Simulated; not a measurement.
# AlPH6O3 at 2 levels of theory: results, times and hardware

AlPH6O3 (SMILES [OH][AlH2-][O][PH2+]O) has 11 atoms, and is taken here as neutral and with spin multiplicity 1. A run at the r²SCAN-D4/def2-SVP level (108 basis functions) took 1.1 s, on 2 threads of an Intel Xeon 6975P-C (Granite Rapids). Every run below took under ten seconds.

Neighbour distances include: P–O 1.50 to 1.54 Å, Al–O 1.73 to 1.85 Å, P–H 1.38 Å, Al–H 1.55 Å. Single points, computed with an electronic-structure code. Each run used 2 threads of an Intel Xeon 6975P-C (Granite Rapids).

| Method | Basis | Energy (hartree) | HOMO–LUMO gap (eV) | Wall time | Notes |
| --- | --- | --- | --- | --- | --- |
| r²SCAN-D4 | def2-SVP (108 functions) | −812.64648 | 5.89 | 1.1 s | no search from other starts |
| HF | STO-3G (39 functions) | −800.90632 | – | 0.14 s |  |

No cost ratio is given, since the runs differ in settings.

The r²SCAN-D4/def2-SVP run was launched with `dft run input.yaml --threads 2 --pin off --max-ram 5220MiB --events-out events.jsonl --progress --plain --runs-dir runs`.

Each time is the wall time of a single run on a host shared with other jobs, which makes it rough. The times of the program are those of a development build of December 2026. Unless noted, its times include a search for a lower state from other starts. The results hold for the settings shown, and need not be converged.
